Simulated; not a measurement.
# What r²SCAN and PBE0 cost for C4H7B

C4H7B (SMILES B1C=CCC1) has 12 atoms, and is taken here as neutral and with spin multiplicity 3, which need not be its ground state. A run at the PBE0/def2-TZVPD level (248 basis functions) took 8.4 s, on 2 threads of an Intel Xeon at 2.7 GHz. Every run below took under ten seconds.

Neighbour distances: C–C 1.36 to 1.54 Å, B–C 1.54 to 1.58 Å, C–H 1.09 to 1.11 Å, B–H 1.21 Å. Single point, computed with an electronic-structure code. Settings: def2-TZVPD (248 functions); unrestricted. PBE0 took 8.4 s on 2 threads of an Intel Xeon at 2.7 GHz. Result: energy −181.16240 hartree.

Another geometry was used too. Neighbour distances: C–C 1.34 to 1.54 Å, B–C 1.53 to 1.58 Å, C–H 1.08 to 1.09 Å, B–H 1.17 Å. Single point, computed with an electronic-structure code. Settings: def2-SVP (105 functions); unrestricted; no search from other starts. r²SCAN-D4 took 2.9 s on 2 threads of an Intel Xeon at 2.7 GHz. Result: energy −181.07830 hartree.

The PBE0/def2-TZVPD run was launched with `dft run input.yaml --threads 2 --pin off --max-ram 4350MiB --events-out events.jsonl --progress --plain --runs-dir runs`.

Times are wall-clock times, each measured once on a shared host, where other jobs can slow it. The times of the program are those of a development build of December 2026. Unless noted, its times include a search for a lower state from other starts. Results belong to these settings; their convergence is not shown here.
